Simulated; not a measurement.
TlPbBr3: results and run times by method

The system is a crystal of composition TlPbBr3. A run at the HSE06 level (5 atoms, 4×4×4 k mesh) needed 2.4 min, on 4 threads of an AMD EPYC (Zen 3). Every run below took under five minutes.

Cell: 5 atoms, space group Pm-3m, edges of 5.886 Å, angles of 90°, 40.79 Å³ per atom. Single points with forces, stress and bands on a path, run with an electronic-structure code. Settings: a 4×4×4 k mesh; no spin polarisation.

Method  Basis        Gap (eV)  Pressure (GPa)  Wall time  Hardware
PBE     PAW, 420 eV  1.61      0.7             4.4 s      2 threads, Arm Neoverse N1
r²SCAN  PAW, 500 eV  1.90      0.0             6.2 s      4 threads, AMD EPYC (Zen 3)
HSE06   PAW, 420 eV  2.20      0.4             2.4 min    4 threads, AMD EPYC (Zen 3)

No ratio to PBE is drawn for r²SCAN or HSE06, since the runs differ in hardware or settings. The gap is 0.59 eV wider with HSE06 than with PBE.

The HSE06 run was launched with:
    dft run input.yaml --threads 4 --pin off --max-ram 4608MiB --backend cpu --events-out ev --progress --plain --runs-dir out

Each time is the wall time of a single run on a shared host, where other jobs can slow it. The program was a development build of December 2026, and later builds may differ in speed. Gaps are read on the k mesh, which can miss the band edges. The results hold for the settings shown, and need not be converged.
